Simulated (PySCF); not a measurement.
# How long does PBE0 take for C5H7ClF2?

C5H7ClF2 (SMILES CC(C)=C(F)C(F)Cl) has 15 atoms, and is taken here as neutral and with spin multiplicity 1. An NMR calculation at the PBE0/pcSseg-1 level (178 basis functions) needed 33 s in PySCF, on 1 thread of an Arm Neoverse V2. Every run below took under a minute.

Neighbour distances: C–Cl 1.80 Å, C–F 1.36 Å, C–C 1.33 to 1.50 Å, C–H 1.08 to 1.10 Å. NMR calculations, computed with PySCF 2.14.0 (with in-house routines). Settings: density fitting. Hardware for each run: 1 thread of an Arm Neoverse V2.
- KT3 (6-31++G**, 190 functions): 23 s; mean C shielding 116.2 ppm, mean H shielding 29.28 ppm, HOMO–LUMO gap 4.42 eV
- PBE0 (pcSseg-1, 178 functions; also field gradients and fields on a grid): 33 s; mean C shielding 99.5 ppm, mean H shielding 29.05 ppm, HOMO–LUMO gap 6.64 eV

No ratio is drawn from the two times, since the runs differ in settings.

Times are wall-clock times, each measured once on a shared host, where other jobs can slow it. Results belong to these settings; their convergence is not shown here.
